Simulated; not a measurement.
# Timings for C3H2Ca: HF and r²SCAN

C3H2Ca (SMILES C=[C]1[C][Ca]1) has 6 atoms, and is taken here as neutral and with spin multiplicity 1. A run at the r²SCAN-D4/def2-SVP level (76 basis functions) took 3.9 s, on 1 thread of an Arm Neoverse V1. Every run below took under ten seconds.

Neighbour distances: Ca–C 2.24 to 2.77 Å, C–C 1.27 to 1.34 Å, C–H 1.08 Å. Single points, computed with an electronic-structure code. Each one ran with 1 thread of an Arm Neoverse V1.
- r²SCAN-D4 (def2-SVP, 76 functions; no search from other starts): 3.9 s; energy −792.68145 hartree
- HF (STO-3G, 30 functions): 0.20 s; energy −783.11030 hartree

No ratio is drawn from the two times, since the runs differ in settings.

The r²SCAN-D4/def2-SVP run was launched with `dft run input.yaml --threads 1 --pin off --max-ram 2610MiB --events-out events.jsonl --progress --plain --runs-dir runs`.

Each time is the wall time of a single run on a host shared with other jobs, which makes it rough. The program was a development build of December 2026, and later builds may differ in speed. Unless noted, its times include a search for a lower state from other starts. Results belong to these settings; their convergence is not shown here.
